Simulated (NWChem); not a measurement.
# C3H2NO: results and run times by method

C3H2NO (SMILES N#CC[C]=O) has 7 atoms, and is taken here as neutral and with spin multiplicity 2. A run at the B3LYP/6-31G* level (79 basis functions) took 37 s in NWChem, on 1 thread of an Intel Xeon 6975P-C (Granite Rapids).

Neighbour distances: C–O 1.18 Å, C–N 1.14 Å, C–C 1.44 to 1.50 Å, C–H 1.10 Å. Single points with forces, computed with NWChem 7.3.0. Settings: unrestricted. Each run used 1 thread of an Intel Xeon 6975P-C (Granite Rapids).

| Method | Basis | Energy (hartree) | Dipole (D) | Wall time | Notes |
| --- | --- | --- | --- | --- | --- |
| HF | 3-21G (49 functions) | −242.64530 | 2.60 | 3.9 s |  |
| B3LYP | 6-31G* (79 functions) | −245.40562 | 2.77 | 37 s | Cartesian functions |

No cost ratio is given, since the runs differ in settings.

The B3LYP/6-31G* run was launched with `nwchem input.nw > input.out`.

Times are wall-clock times, each measured once on a shared host, where other jobs can slow it. The results hold for the settings shown, and need not be converged.
